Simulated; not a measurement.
Timings for PbS: PBE and r²SCAN

The system is a crystal of composition PbS. A run at the r²SCAN level (8 atoms, 8×4×4 k mesh) took 1.8 min, on 1 thread of an Arm Neoverse V1. Every run below took under five minutes.

Starting cell: 2 atoms, space group Amm2, edges of 5.047, 3.750 and 3.750 Å, angles of 75.6°, 90° and 90°, 34.37 Å³ per atom. Relaxation of cell and atoms, computed with an electronic-structure code. Settings: plane waves to 420 eV with PAW; a 4×6×6 k mesh; no spin polarisation. PBE took 31 s on 1 thread of an Intel Xeon at 2.8 GHz (Skylake/Cascade Lake). Result: relaxed volume 27.07 Å³/atom, no gap.

Another cell: 8 atoms, space group Amm2, edges of 4.070, 7.965 and 7.965 Å, angles of 91.2°, 90° and 90°, 32.27 Å³ per atom. Single point with forces, stress and populations, computed with an electronic-structure code. Settings: plane waves to 500 eV with PAW; an 8×4×4 k mesh; no spin polarisation. r²SCAN took 1.8 min on 1 thread of an Arm Neoverse V1. Result: gap 0.66 eV, pressure −0.5 GPa, largest force 0.094 eV/Å.

The r²SCAN run was launched with:
    dft run input.yaml --threads 1 --pin off --max-ram 2560MiB --backend cpu --events-out ev --progress --plain --runs-dir out

Times are wall-clock times, each measured once on a host shared with other jobs, which makes it rough. The program was a development build of December 2026, and later builds may differ in speed. Gaps are read on the k mesh, which can miss the band edges. Results belong to these settings; their convergence is not shown here.
